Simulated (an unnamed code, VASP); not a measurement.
# How long does HSE06 take for Sr2Ca2F8?

The system is an interface cell of composition Sr2Ca2F8. A run at the HSE06 level (12 atoms, 4×4×1 k mesh) needed 36 min in VASP, with 1 MPI rank on an AMD EPYC (Zen 5).

Cell: 12 atoms, edges of 4.072, 4.072 and 11.023 Å, angles of 90°. Single points with forces and stress, run with VASP 6.6.1. Settings: no spin polarisation.

| Method | Basis | k mesh | Gap (eV) | Largest force (eV/Å) | Wall time | Hardware | Notes |
| --- | --- | --- | --- | --- | --- | --- | --- |
| PBEsol | PAW (Ca_sv, F, Sr_sv), 520 eV | 6×6×2 | 6.52 | 0.012 | 7.8 min | 1 MPI rank, Intel Xeon Platinum 8259CL (Cascade Lake) |  |
| r²SCAN | PAW (Ca_sv, F, Sr_sv), 580 eV | 4×4×1 | 7.33 | 0.030 | 10 min | 1 MPI rank, Intel Xeon Platinum 8259CL (Cascade Lake) | also fields on a grid |
| HSE06 | PAW (Ca_sv, F, Sr_sv), 520 eV | 4×4×1 | 8.73 | 0.004 | 36 min | 1 MPI rank, AMD EPYC (Zen 5) | PRECFOCK = Fast |

No ratio to PBEsol is drawn for r²SCAN or HSE06, since the runs differ in hardware or settings. The times of r²SCAN and HSE06 include a first step with PBE, which took 2.4 min and 50 s.

Another structure of this composition: 12 atoms, edges of 3.833, 3.833 and 11.451 Å, angles of 90°. Single point with forces, populations and analysis of states, computed with the unnamed code. Settings: plane waves to 420 eV with PAW; a 4×4×1 k mesh; no spin polarisation. HSE06 result: gap 9.22 eV, largest force 0.007 eV/Å.

Each step of the HSE06 (VASP) run was launched with `mpirun -np 1 vasp_std > vasp.out`.

Times are wall-clock times, each measured once on a host shared with other jobs, which makes it rough. Gaps lie between the cell's highest filled and lowest empty level on the k mesh. Results belong to these settings; their convergence is not shown here.
